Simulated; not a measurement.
# How long does CCSD(T) take for CH8AsNSi?

CH8AsNSi (SMILES CN[SiH2][AsH2]) has 12 atoms, and is taken here as neutral and with spin multiplicity 1. A run at the CCSD(T)/def2-TZVPP level (264 basis functions) finished in 4.3 min, on 4 threads of an Arm Neoverse V1. Every run below took under five minutes.

Neighbour distances include: Si–As 2.36 Å, Si–N 1.72 Å, C–N 1.45 Å, As–H 1.52 Å. Single points, computed with an electronic-structure code. Each one ran with 4 threads of an Arm Neoverse V1.

| Method | Basis | Energy (hartree) | Correlation energy (hartree) | HOMO–LUMO gap (eV) | Dipole (D) | Wall time | Notes |
| --- | --- | --- | --- | --- | --- | --- | --- |
| LDA | def2-TZVPP (264 functions) | −2617.78768 | – | 5.02 | – | 1.6 s |  |
| BLYP-D4 | def2-TZVPP (264 functions) | −2623.11560 | – | 5.12 | – | 2.5 s |  |
| B97M-V | def2-TZVPP (264 functions) | −2622.60980 | – | 5.68 | – | 12 s |  |
| r²SCAN-D4 | def2-TZVPP (264 functions) | −2623.01360 | – | 5.68 | 1.80 | 6.0 s | also forces |
| BHLYP-D4 | def2-TZVPP (264 functions) | −2623.04089 | – | 9.33 | – | 4.2 s |  |
| HSE06-D4 | def2-TZVPP (264 functions) | −2622.59132 | – | 6.55 | – | 4.4 s |  |
| PBE0-D4 | def2-TZVPP (264 functions) | −2622.60267 | – | 7.33 | – | 4.0 s |  |
| B2PLYP | def2-TZVPP (264 functions) | −2622.52375 | – | – | – | 7.0 s | 16 frozen orbitals |
| MP2 | def2-QZVPP (513 functions) | −2621.34716 | −1.11111 | – | – | 30 s | 16 frozen orbitals |
| RPA@PBE | def2-TZVPP (264 functions) | −2621.44473 | −1.32796 | – | – | 6.5 s | 16 frozen orbitals |
| CCSD(T) | def2-TZVPP (264 functions) | −2621.04749 | −0.87070 | – | – | 4.3 min | 16 frozen orbitals |

With matching settings and hardware, B2PLYP/def2-TZVPP took about 4.5 times as long as LDA/def2-TZVPP, RPA@PBE/def2-TZVPP about 4.2 times and CCSD(T)/def2-TZVPP about 170 times. No ratio to LDA/def2-TZVPP is drawn for r²SCAN-D4/def2-TZVPP or MP2/def2-QZVPP, since the runs differ in settings.

The CCSD(T)/def2-TZVPP run was launched with `dft run in.yaml --threads 4 --pin off --events-out ev --progress --plain --max-ram 10444MiB`.

Each time is the wall time of a single run on a host shared with other jobs, which makes it rough. The program was a development build of December 2026, and later builds may differ in speed. Unless noted, its times include a search for a lower state from other starts. Results belong to these settings; their convergence is not shown here.
